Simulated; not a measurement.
# The cost of calculations on Ba2Nb2SiN2

The system is a crystal of composition Ba2Nb2SiN2. A run at the r²SCAN level (7 atoms, 6×6×6 k mesh) needed 57 s, on 1 thread of an Arm Neoverse V1. Every run below took under five minutes.

Cell: 7 atoms, space group P4mm, edges of 5.057, 5.057 and 6.598 Å, angles of 90°, 24.10 Å³ per atom. Single points with forces and stress, run with an electronic-structure code. Settings: a 6×6×6 k mesh; no spin polarisation. Hardware for each run: 1 thread of an Arm Neoverse V1.

| Method | Basis | Gap (eV) | Pressure (GPa) | Largest force (eV/Å) | Wall time | Notes |
| --- | --- | --- | --- | --- | --- | --- |
| PBE | PAW, 420 eV | none | 0.0 | 0.005 | 4.0 min | also bands on a path, DOS, Bader charges, populations and fields on a grid |
| r²SCAN | PAW, 500 eV | none | −0.7 | 0.295 | 57 s |  |

No ratio is drawn from the two times, since the runs differ in settings.

The r²SCAN run was launched with `dft run input.yaml --threads 1 --pin off --max-ram 2560MiB --backend cpu --events-out ev --progress --plain --runs-dir out`.

Times are wall-clock times, each measured once on a shared host, where other jobs can slow it. The times of the program are those of a development build of December 2026. Results belong to these settings; their convergence is not shown here.
